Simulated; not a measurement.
# The cost of calculations on In32SO47

The system is a supercell of composition In32SO47 with a charge of −1 per cell. A run at the HSE06 level (80 atoms, 1×1×1 k mesh) took 39 s, on one NVIDIA H100 GPU and 4 threads of an AMD EPYC 7R13 (Zen 3), building on an earlier run. Every run below took under a minute.

Cell: 80 atoms, edges of 10.289 Å, angles of 90°, 13.61 Å³ per atom. Single points with forces, run with an electronic-structure code. Settings: a 1×1×1 k mesh; spin-polarised; total moment held. Each run used one NVIDIA H100 GPU and 4 threads of an AMD EPYC 7R13 (Zen 3).

| Method | Basis | Gap (eV) | Largest force (eV/Å) | Net moment (μB) | Wall time | Notes |
| --- | --- | --- | --- | --- | --- | --- |
| PBE | PAW (an earlier set), 420 eV | 0.03 | 0.017 | 1.00 | 1.7 s | started from an earlier run |
| r²SCAN | PAW (an earlier set), 500 eV | 0.04 | 0.156 | 1.00 | 2.6 s |  |
| HSE06 | PAW (an earlier set), 420 eV | 0.25 | 0.268 | 1.00 | 39 s | started from an earlier run; also populations, field gradients and analysis of states |

No ratio to PBE is drawn for r²SCAN or HSE06, since the runs differ in settings. From PBE to HSE06 the gap goes from 0.03 to 0.25 eV. At one k point in this cell, the results of HSE06 may be off.

Times are wall-clock times, each measured once on a host shared with other jobs, which makes it rough. Other jobs may have used the GPU too. The times of the program are those of a development build of December 2026. With spin, its times can include a search for a lower state. Gaps lie between the cell's highest filled and lowest empty level on the k mesh. The results hold for the settings shown, and need not be converged.
